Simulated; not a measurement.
# What LDA and CCSD(T) cost for CH3Cl2FSSi

CH3Cl2FSSi (SMILES CS[Si](F)(Cl)Cl) has 9 atoms, and is taken here as neutral and with spin multiplicity 1. A run at the CCSD(T)/def2-TZVPP level (272 basis functions) finished in 4.1 min, on 4 threads of an Arm Neoverse V2. Every run below took under five minutes.

Neighbour distances include: Si–Cl 2.02 to 2.03 Å, Si–S 2.09 Å, Si–F 1.58 Å, C–S 1.82 Å. Single points, computed with an electronic-structure code. Each one ran with 4 threads of an Arm Neoverse V2.

| Method | Basis | Energy (hartree) | Correlation energy (hartree) | HOMO–LUMO gap (eV) | Dipole (D) | Wall time | Notes |
| --- | --- | --- | --- | --- | --- | --- | --- |
| LDA | def2-TZVPP (272 functions) | −1741.66226 | – | 5.09 | – | 2.0 s |  |
| BLYP-D4 | def2-TZVPP (272 functions) | −1748.14000 | – | 5.18 | – | 2.6 s |  |
| B97M-V | def2-TZVPP (272 functions) | −1747.71773 | – | 5.87 | – | 11 s |  |
| r²SCAN-D4 | def2-TZVPP (272 functions) | −1747.99125 | – | 5.79 | 2.11 | 6.5 s | also forces |
| CAM-B3LYP-D4 | def2-TZVPP (272 functions) | −1748.17042 | – | 9.84 | – | 4.7 s |  |
| HSE06-D4 | def2-TZVPP (272 functions) | −1747.43139 | – | 6.64 | – | 4.9 s |  |
| PBE0-D4 | def2-TZVPP (272 functions) | −1747.46739 | – | 7.42 | – | 5.5 s |  |
| PBE-QIDH | def2-TZVPP (272 functions) | −1747.10841 | – | – | – | 7.0 s | 22 frozen orbitals |
| MP2 | def2-QZVPP (484 functions) | −1746.08176 | −1.19009 | – | – | 22 s | 22 frozen orbitals |
| RPA@PBE | def2-TZVPP (272 functions) | −1746.51872 | −1.75562 | – | – | 6.0 s | 22 frozen orbitals |
| CCSD(T) | def2-TZVPP (272 functions) | −1746.03212 | −1.19294 | – | – | 4.1 min | 22 frozen orbitals |

At the same numerical settings on the same kind of machine, PBE-QIDH/def2-TZVPP took about 3.5 times as long as LDA/def2-TZVPP, RPA@PBE/def2-TZVPP about 3.0 times and CCSD(T)/def2-TZVPP about 120 times. No ratio to LDA/def2-TZVPP is drawn for r²SCAN-D4/def2-TZVPP or MP2/def2-QZVPP, since the runs differ in settings.

The CCSD(T)/def2-TZVPP run was launched with `dft run in.yaml --threads 4 --pin off --events-out ev --progress --plain --max-ram 10444MiB`.

Each time is the wall time of a single run on a shared host, where other jobs can slow it. The times of the program are those of a development build of December 2026. Unless noted, its times include a search for a lower state from other starts. Results belong to these settings; their convergence is not shown here.
